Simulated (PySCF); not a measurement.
# The cost of calculations on C2H7OP

C2H7OP (SMILES C[PH](C)=O) has 11 atoms, and is taken here as neutral and with spin multiplicity 1. An NMR calculation at the B3LYP/pcSseg-2 level (249 basis functions) needed 14 s in PySCF, on 1 thread of an AMD EPYC 9R14 (Zen 4). Every run below took under a minute.

Neighbour distances: P–O 1.49 Å, C–P 1.82 Å, P–H 1.43 Å, C–H 1.10 Å. NMR calculations, run with PySCF 2.14.0 (with in-house routines). Settings: pcSseg-2 (249 functions); density fitting. Each run used 1 thread of an AMD EPYC 9R14 (Zen 4).

| Method | Mean C shielding (ppm) | Mean H shielding (ppm) | HOMO–LUMO gap (eV) | Wall time |
| --- | --- | --- | --- | --- |
| KT3 | 163.1 | 29.21 | 5.84 | 23 s |
| PBE | 160.0 | 28.97 | 5.91 | 23 s |
| B3LYP | 160.0 | 29.26 | 7.53 | 14 s |
| PBE0 | 165.4 | 29.12 | 8.07 | 14 s |
| mPW1PW91 | 164.9 | 29.18 | 8.07 | 14 s |

On like hardware and at like settings, PBE0 took about 0.58 times as long as PBE. A ratio under one can come from fewer iterations or a quieter host.

Times are wall-clock times, each measured once on a shared host, where other jobs can slow it. The results hold for the settings shown, and need not be converged.
